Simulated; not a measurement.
HfN: results and run times by method

HfN has 2 atoms, and is taken here with a charge of +1 and with spin multiplicity 1. A run at the CCSD(T)/def2-QZVPP level (138 basis functions) finished in 4.2 s, on one NVIDIA H100 GPU and 2 threads of an AMD EPYC 7R13 (Zen 3).

Neighbour distances: Hf–N 1.72 Å. Single points, run with an electronic-structure code. Settings: core potential.

Method    Basis                       Energy (hartree)  Correlation energy (hartree)  Wall time  Hardware                                            Notes
PBE       def2-SVP (46 functions)     −102.28385        –                             3.8 s      1 thread, Intel Xeon 6975P-C (Granite Rapids)       unrestricted
B97M-V    def2-SVP (46 functions)     −102.30525        –                             5.5 s      1 thread, Intel Xeon 6975P-C (Granite Rapids)       unrestricted
r²SCAN    def2-SVP (46 functions)     −102.30575        –                             2.7 s      1 thread, Intel Xeon 6975P-C (Granite Rapids)       unrestricted
HF        def2-SVP (46 functions)     −101.49747        –                             1.4 s      1 thread, Intel Xeon 6975P-C (Granite Rapids)       unrestricted
B3LYP     def2-SVP (46 functions)     −102.32774        –                             1.5 s      1 thread, Intel Xeon 6975P-C (Granite Rapids)       unrestricted
PBE0      def2-SVP (46 functions)     −102.23688        –                             1.3 s      1 thread, Intel Xeon 6975P-C (Granite Rapids)       unrestricted
ωB97M-V   def2-SVP (46 functions)     −102.21633        –                             4.1 s      1 thread, Intel Xeon 6975P-C (Granite Rapids)       unrestricted
B2PLYP    def2-SVP (46 functions)     −102.11348        –                             3.2 s      1 thread, Intel Xeon 6975P-C (Granite Rapids)       5 frozen orbitals; unrestricted
MP2       def2-SVP (46 functions)     −101.87908        −0.40384                      0.63 s     1 thread, Intel Xeon 6975P-C (Granite Rapids)       no frozen orbitals; also forces
RPA@PBE   def2-SVP (46 functions)     −101.83818        −0.38335                      6.5 s      1 thread, Intel Xeon 6975P-C (Granite Rapids)       5 frozen orbitals; unrestricted
CCSD(T)   def2-SVP (46 functions)     −101.75137        −0.27612                      0.93 s     1 thread, Intel Xeon 6975P-C (Granite Rapids)       5 frozen orbitals
CCSD(T)   def2-QZVPP (138 functions)  −101.89216        −0.33430                      4.2 s      1 × NVIDIA H100 + 2 threads, AMD EPYC 7R13 (Zen 3)  5 frozen orbitals
CCSDT(Q)  def2-SVP (46 functions)     −101.75397        −0.27873                      4.6 s      1 thread, Intel Xeon 6975P-C (Granite Rapids)       5 frozen orbitals

No ratio to PBE/def2-SVP is drawn for the higher levels, because of different hardware or settings or searches for a lower state. ⟨S²⟩ of the unrestricted determinant reaches 1.23, against 0.00 for a pure spin state. CCSDT(Q)/def2-SVP lies 2.60 millihartree below CCSD(T)/def2-SVP. The T1 diagnostic reaches 0.050, so coupled cluster is less dependable here than usual.

The CCSD(T)/def2-QZVPP run was launched with:
    dft run in.yaml --threads 2 --pin off --events-out ev --progress --plain --max-ram 24576MiB --backend cuda --devices 0, --max-vram 18GiB

Times are wall-clock times, each measured once on a host shared with other jobs, which makes it rough. Other jobs may have used the GPU too. The program was a development build of December 2026, and later builds may differ in speed. Unless noted, its times include a search for a lower state from other starts. Results belong to these settings; their convergence is not shown here.
